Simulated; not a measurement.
# The cost of calculations on Si2Cl3F

Si2Cl3F (SMILES F[Si](Cl)(Cl)[Si]Cl) has 6 atoms, and is taken here as neutral and with spin multiplicity 3, which need not be its ground state. A run at the PBE0/def2-SVPD level (152 basis functions) finished in 13 s, on 2 threads of an AMD EPYC 7R43 (Zen 3). Every run below took under a minute.

Neighbour distances: Si–Cl 2.02 to 2.04 Å, Si–Si 2.27 Å, Si–F 1.62 Å. Single points, run with an electronic-structure code. Settings: unrestricted. Each one ran with 2 threads of an AMD EPYC 7R43 (Zen 3).

| Method | Basis | Energy (hartree) | Wall time | Notes |
| --- | --- | --- | --- | --- |
| r²SCAN-D4 | def2-SVP (104 functions) | −2058.69135 | 4.8 s | no search from other starts |
| HF | STO-3G (50 functions) | −2033.10395 | 0.64 s |  |

No cost ratio is given, since the runs differ in settings.

Another geometry was used too. Neighbour distances: Si–Cl 2.07 to 2.10 Å, Si–Si 2.44 Å, Si–F 1.61 Å. Single point, computed with an electronic-structure code. Settings: def2-SVPD (152 functions); unrestricted. PBE0 took 13 s on 2 threads of an AMD EPYC 7R43 (Zen 3). Result: energy −2058.10202 hartree.

The PBE0/def2-SVPD run was launched with `dft run input.yaml --threads 2 --pin off --max-ram 4350MiB --events-out events.jsonl --progress --plain --runs-dir runs`.

Times are wall-clock times, each measured once on a host shared with other jobs, which makes it rough. The program was a development build of December 2026, and later builds may differ in speed. Unless noted, its times include a search for a lower state from other starts. Results belong to these settings; their convergence is not shown here.
